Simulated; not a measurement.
# The cost of calculations on GeTe2

GeTe2 has 3 atoms, and is taken here as neutral and with spin multiplicity 3, which need not be its ground state. A run at the RPA@PBE/def2-TZVP level (148 basis functions) needed 6.0 s, on 4 threads of an Arm Neoverse V1, building on an earlier run.

Neighbour distances: Te–Te 3.22 Å, Ge–Te 2.57 Å. Single points, run with an electronic-structure code. Settings: unrestricted; no search from other starts. Hardware for each run: 4 threads of an Arm Neoverse V1.

| Method | Basis | Energy (hartree) | Correlation energy (hartree) | Wall time | Notes |
| --- | --- | --- | --- | --- | --- |
| BLYP-D4 | def2-TZVP (148 functions) | −2613.07341 | – | 2.8 s | core potential; started from an earlier run |
| PBE-D4 | def2-TZVP (148 functions) | −2612.78241 | – | 2.7 s | core potential; started from an earlier run |
| B97M-V | def2-TZVP (148 functions) | −2612.67469 | – | 11 s | core potential; started from an earlier run |
| r²SCAN-D4 | def2-TZVP (148 functions) | −2613.29690 | – | 7.0 s | core potential; started from an earlier run |
| HF | STO-3G (72 functions) | −15146.03933 | – | 3.3 s |  |
| CAM-B3LYP-D4 | def2-TZVP (148 functions) | −2613.19705 | – | 8.5 s | core potential; started from an earlier run |
| PBE0-D4 | def2-TZVP (148 functions) | −2612.85910 | – | 5.5 s | core potential; started from an earlier run |
| r²SCAN0-D4 | def2-TZVP (148 functions) | −2613.21864 | – | 10 s | core potential; started from an earlier run |
| PBE-QIDH | def2-TZVP (148 functions) | −2612.18670 | – | 9.5 s | 17 frozen orbitals; core potential; started from an earlier run |
| MP2 | def2-TZVP (148 functions) | −2610.53308 | −1.11547 | 4.4 s | 17 frozen orbitals; core potential; started from an earlier run |
| RPA@PBE | def2-TZVP (148 functions) | −2610.83077 | −1.47087 | 6.0 s | 17 frozen orbitals; core potential; started from an earlier run |

No ratio to PBE-D4/def2-TZVP is drawn for the higher levels, because of a start from an earlier run. ⟨S²⟩ of the unrestricted determinant reaches 2.34, against 2.00 for a pure spin state.

The RPA@PBE/def2-TZVP run was launched with `dft run in.yaml --threads 4 --pin off --events-out ev --progress --plain --max-ram 3916MiB`.

Times are wall-clock times, each measured once on a shared host, where other jobs can slow it. The program was a development build of December 2026, and later builds may differ in speed. Results belong to these settings; their convergence is not shown here.
